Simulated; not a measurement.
# What r²SCAN and CCSD(T) cost for C4H10SSi2

C4H10SSi2 (SMILES CS[SiH]1C=C[SiH2]C1) has 17 atoms, and is taken here as neutral and with spin multiplicity 1. A run at the CCSD(T)/def2-SVP level (160 basis functions) took 57 s, on 4 threads of an Arm Neoverse N1.

Neighbour distances include: Si–S 2.16 Å, C–S 1.84 Å, Si–C 1.89 to 1.90 Å, C–C 1.35 Å. Single points, run with an electronic-structure code. Each one ran with 4 threads of an Arm Neoverse N1.

| Method | Basis | Energy (hartree) | Correlation energy (hartree) | Wall time | Notes |
| --- | --- | --- | --- | --- | --- |
| MP2 | def2-TZVPP (390 functions) | −1133.89658 | −1.08106 | 23 s | 19 frozen orbitals |
| CCSD(T) | def2-SVP (160 functions) | −1133.28184 | −0.98506 | 57 s | 19 frozen orbitals |

No ratio is drawn from the two times, since the runs differ in settings.

Another geometry was used too. Neighbour distances include: Si–S 2.16 Å, C–S 1.82 Å, Si–C 1.89 to 1.91 Å, C–C 1.33 Å. Single point, run with an electronic-structure code. Settings: def2-SVP (160 functions); no search from other starts. r²SCAN-D4 took 4.8 s on 4 threads of an Arm Neoverse N1. Result: energy −1135.05026 hartree.

The CCSD(T)/def2-SVP run was launched with `dft run input.yaml --threads 4 --pin off --max-ram 7830MiB --events-out events.jsonl --progress --plain --runs-dir runs`.

Times are wall-clock times, each measured once on a host shared with other jobs, which makes it rough. The program was a development build of December 2026, and later builds may differ in speed. Unless noted, its times include a search for a lower state from other starts. The results hold for the settings shown, and need not be converged.
